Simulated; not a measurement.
# How long does CCSD(T) take for C8H18N2O4Zr?

C8H18N2O4Zr has 33 atoms, and is taken here as neutral and with spin multiplicity 1. A run at the CCSD(T)/def2-SVP level (317 basis functions) took 41 s, on one NVIDIA H100 GPU and 2 threads of an AMD EPYC 7R13 (Zen 3), building on an earlier run. Every run below took under a minute.

Neighbour distances include: Zr–O 2.22 to 2.33 Å, Zr–N 2.03 to 2.05 Å, Zr–C 2.63 to 3.03 Å, C–O 1.27 to 1.30 Å. Single points, computed with an electronic-structure code. Each one ran with one NVIDIA H100 GPU and 2 threads of an AMD EPYC 7R13 (Zen 3).

| Method | Basis | Energy (hartree) | Correlation energy (hartree) | HOMO–LUMO gap (eV) | Dipole (D) | Wall time | Notes |
| --- | --- | --- | --- | --- | --- | --- | --- |
| PBE-D4 | def2-SVP (317 functions) | −772.04383 | – | 3.35 | – | 3.1 s | no search from other starts; core potential; started from an earlier run |
| r²SCAN-D4 | def2-TZVP (582 functions) | −773.33377 | – | 3.75 | – | 4.6 s | no search from other starts; density fitting; core potential; started from an earlier run |
| HF | STO-3G (115 functions) | −4216.19169 | – | 13.14 | – | 1.9 s | no search from other starts |
| PBE0-D4 | def2-SVP (317 functions) | −772.05349 | – | 5.46 | – | 4.2 s | no search from other starts; core potential; started from an earlier run |
| ωB97M-V | def2-TZVP (582 functions) | −773.32083 | – | – | 0.61 | 9.0 s | density fitting; core potential; also forces |
| MP2 | def2-TZVP (582 functions) | −771.83040 | −2.99718 | – | – | 5.5 s | 14 frozen orbitals; no search from other starts; core potential; started from an earlier run |
| RPA@PBE | def2-TZVP (582 functions) | −773.34091 | −4.71179 | – | – | 8.5 s | 14 frozen orbitals; no search from other starts; core potential; started from an earlier run |
| CCSD(T) | def2-SVP (317 functions) | −770.64768 | −2.64664 | – | – | 41 s | 14 frozen orbitals; no search from other starts; core potential; started from an earlier run |

No ratio to PBE-D4/def2-SVP is drawn for the higher levels, because of different settings or a start from an earlier run.

The CCSD(T)/def2-SVP run was launched with `dft run in.yaml --threads 2 --pin off --events-out ev --progress --plain --max-ram 22528MiB --backend cuda --devices 0, --max-vram 18GiB`.

Times are wall-clock times, each measured once on a host shared with other jobs, which makes it rough. Other jobs may have used the GPU too. The times of the program are those of a development build of December 2026. Unless noted, its times include a search for a lower state from other starts. Results belong to these settings; their convergence is not shown here.
